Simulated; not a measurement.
What HF and r²SCAN cost for C4H6BFGe

C4H6BFGe (SMILES FC1=[C]([GeH3])C=CB1) has 13 atoms, and is taken here as neutral and with spin multiplicity 1. A run at the r²SCAN-D4/def2-SVP level (146 basis functions) took 4.8 s, on 2 threads of an Arm Neoverse V1. Every run below took under ten seconds.

Neighbour distances include: Ge–C 1.94 Å, C–F 1.35 Å, C–C 1.34 to 1.49 Å, B–C 1.57 to 1.58 Å. Single points, run with an electronic-structure code. Each run used 2 threads of an Arm Neoverse V1.

Method     Basis                     Energy (hartree)  HOMO–LUMO gap (eV)  Wall time  Notes
r²SCAN-D4  def2-SVP (146 functions)  −2357.01523       1.58                4.8 s      no search from other starts
HF         STO-3G (54 functions)     −2327.23087       –                   0.51 s

No cost ratio is given, since the runs differ in settings.

The r²SCAN-D4/def2-SVP run was launched with:
    dft run input.yaml --threads 2 --pin off --max-ram 5220MiB --events-out events.jsonl --progress --plain --runs-dir runs

Each time is the wall time of a single run on a shared host, where other jobs can slow it. The times of the program are those of a development build of December 2026. Unless noted, its times include a search for a lower state from other starts. The results hold for the settings shown, and need not be converged.
